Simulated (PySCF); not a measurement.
# C2H4N3: results and run times by method

C2H4N3 (SMILES c1c[nH+][nH]n1) has 9 atoms, and is taken here with a charge of +1 and with spin multiplicity 1. A run at the PBE0-D3(BJ)/def2-TZVP level (179 basis functions) finished in 9.7 s in PySCF, on 1 thread of an Arm Neoverse N1.

Neighbour distances include: N–N 1.29 to 1.33 Å, C–N 1.33 to 1.34 Å, C–C 1.40 Å, N–H 1.02 Å. Single points, computed with PySCF 2.14.0 (with in-house routines). Settings: def2-TZVP (179 functions); density fitting. Hardware for each run: 1 thread of an Arm Neoverse N1.

| Method | Energy (hartree) | HOMO–LUMO gap (eV) | Wall time |
| --- | --- | --- | --- |
| BP86-D3(BJ) | −242.67454 | 5.07 | 21 s |
| B97-2 | −242.57265 | 6.84 | 10 s |
| PBE0-D3(BJ) | −242.38730 | 7.19 | 9.7 s |

With matching settings and hardware, PBE0-D3(BJ) took about 0.47 times as long as BP86-D3(BJ). A ratio under one can come from fewer iterations or a quieter host.

Times are wall-clock times, each measured once on a shared host, where other jobs can slow it. The results hold for the settings shown, and need not be converged.
